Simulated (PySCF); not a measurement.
# The cost of calculations on C2H5FS2Si

C2H5FS2Si (SMILES C=CS[SiH](F)S) has 11 atoms, and is taken here as neutral and with spin multiplicity 1. An NMR calculation at the B3LYP/pcSseg-1 level (148 basis functions) took 11 s in PySCF, on 1 thread of an Arm Neoverse V1. Every run below took under a minute.

Neighbour distances include: Si–S 2.13 Å, Si–F 1.63 Å, C–S 1.78 Å, C–C 1.33 Å. NMR calculations, computed with PySCF 2.14.0 (with in-house routines). Settings: pcSseg-1 (148 functions); density fitting. Each run used 1 thread of an Arm Neoverse V1.

| Method | Mean C shielding (ppm) | Mean H shielding (ppm) | HOMO–LUMO gap (eV) | Wall time |
| --- | --- | --- | --- | --- |
| LDA | 42.3 | 25.68 | 4.35 | 15 s |
| PBE | 48.1 | 26.23 | 4.43 | 19 s |
| B3LYP | 45.0 | 26.54 | 6.07 | 11 s |

On like hardware and at like settings, B3LYP took about 0.60 times as long as PBE. A ratio under one can come from fewer iterations or a quieter host.

Times are wall-clock times, each measured once on a host shared with other jobs, which makes it rough. The results hold for the settings shown, and need not be converged.
